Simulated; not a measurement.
# What PBE and CCSD(T) cost for BSiNH6Se

BSiNH6Se has 10 atoms, and is taken here as neutral and with spin multiplicity 1. A run at the CCSD(T)/def2-TZVPP level (236 basis functions) needed 2.5 min, on 4 threads of an Arm Neoverse V1. Every run below took under five minutes.

Neighbour distances include: Si–Se 2.48 Å, B–Se 2.19 Å, Si–N 1.69 Å, B–Si 1.94 Å. Single points, run with an electronic-structure code. Each one ran with 4 threads of an Arm Neoverse V1.

| Method | Basis | Energy (hartree) | Correlation energy (hartree) | HOMO–LUMO gap (eV) | Dipole (D) | Wall time | Notes |
| --- | --- | --- | --- | --- | --- | --- | --- |
| PBE-D4 | def2-TZVPP (236 functions) | −2773.71791 | – | 4.62 | 2.81 | 3.2 s | also forces |
| r²SCAN-D4 | def2-TZVPP (236 functions) | −2774.25063 | – | 5.08 | 2.82 | 5.5 s | also forces |
| B3LYP-D4 | def2-TZVPP (236 functions) | −2774.41243 | – | 6.08 | 2.83 | 7.5 s | also forces |
| PBE0-D4 | def2-TZVPP (236 functions) | −2773.83449 | – | 6.49 | – | 3.2 s |  |
| ωB97X-V | def2-TZVPP (236 functions) | −2774.04216 | – | 10.62 | – | 10 s |  |
| B2PLYP | def2-TZVPP (236 functions) | −2773.75770 | – | – | – | 6.5 s | 16 frozen orbitals |
| MP2 | def2-QZVPP (453 functions) | −2772.59868 | −1.06922 | – | – | 25 s | 16 frozen orbitals |
| CCSD(T) | def2-TZVPP (236 functions) | −2772.27281 | −0.80361 | – | – | 2.5 min | 16 frozen orbitals |

With matching settings and hardware, r²SCAN-D4/def2-TZVPP took about 1.7 times as long as PBE-D4/def2-TZVPP, and B3LYP-D4/def2-TZVPP about 2.3 times. No ratio to PBE-D4/def2-TZVPP is drawn for the other higher levels, since the runs differ in settings.

The CCSD(T)/def2-TZVPP run was launched with `dft run in.yaml --threads 4 --pin off --events-out ev --progress --plain --max-ram 10444MiB`.

Each time is the wall time of a single run on a host shared with other jobs, which makes it rough. The times of the program are those of a development build of December 2026. Unless noted, its times include a search for a lower state from other starts. Results belong to these settings; their convergence is not shown here.
